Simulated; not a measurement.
# How long does CCSD(T) take for Li6Al?

Li6Al has 7 atoms, and is taken here with a charge of +1 and with spin multiplicity 1. A run at the CCSD(T)/def2-TZVPP level (156 basis functions) took 9.5 s, on 4 threads of an Arm Neoverse V2, building on an earlier run. Every run below took under ten seconds.

Neighbour distances: Li–Al 2.59 to 2.65 Å, Li–Li 2.97 to 3.18 Å. Single points, run with an electronic-structure code. Hardware for each run: 4 threads of an Arm Neoverse V2.
- PBE-D4 (def2-TZVP, 121 functions; no search from other starts; started from an earlier run): 0.85 s; energy −287.15278 hartree, HOMO–LUMO gap 1.15 eV
- r²SCAN-D4 (def2-TZVP, 121 functions; no search from other starts; started from an earlier run): 1.8 s; energy −287.36107 hartree, HOMO–LUMO gap 1.42 eV
- PBE0-D4 (def2-TZVP, 121 functions): 0.90 s; energy −287.19717 hartree, HOMO–LUMO gap 2.23 eV
- CCSD(T) (def2-TZVPP, 156 functions; 5 frozen orbitals; no search from other starts; started from an earlier run): 9.5 s; energy −286.88289 hartree, correlation energy −0.40841 hartree

No ratio to PBE-D4/def2-TZVP is drawn for r²SCAN-D4/def2-TZVP, PBE0-D4/def2-TZVP or CCSD(T)/def2-TZVPP, because of different settings or a start from an earlier run.

The CCSD(T)/def2-TZVPP run was launched with `dft run in.yaml --threads 4 --pin off --events-out ev --progress --plain --max-ram 3916MiB`.

Each time is the wall time of a single run on a host shared with other jobs, which makes it rough. The times of the program are those of a development build of December 2026. Unless noted, its times include a search for a lower state from other starts. Results belong to these settings; their convergence is not shown here.
